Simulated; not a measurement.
# Timings for CH5AlBCaCl: HF and r²SCAN

CH5AlBCaCl has 10 atoms, and is taken here as neutral and with spin multiplicity 1. A run at the r²SCAN-D4/def2-SVP level (113 basis functions) took 2.8 s, on 2 threads of an Arm Neoverse V1.

Neighbour distances include: Ca–Cl 2.61 Å, Ca–Al 2.85 Å, Al–Cl 2.13 Å, Ca–C 2.32 Å. Single points, computed with an electronic-structure code. Each one ran with 2 threads of an Arm Neoverse V1.

| Method | Basis | Energy (hartree) | Wall time | Notes |
| --- | --- | --- | --- | --- |
| r²SCAN-D4 | def2-SVP (113 functions) | −1445.75854 | 2.8 s | no search from other starts |
| HF | STO-3G (46 functions) | −1428.26083 | 0.28 s |  |

No ratio is drawn from the two times, since the runs differ in settings.

The r²SCAN-D4/def2-SVP run was launched with `dft run input.yaml --threads 2 --pin off --max-ram 4350MiB --events-out events.jsonl --progress --plain --runs-dir runs`.

Each time is the wall time of a single run on a shared host, where other jobs can slow it. The program was a development build of December 2026, and later builds may differ in speed. Unless noted, its times include a search for a lower state from other starts. Results belong to these settings; their convergence is not shown here.
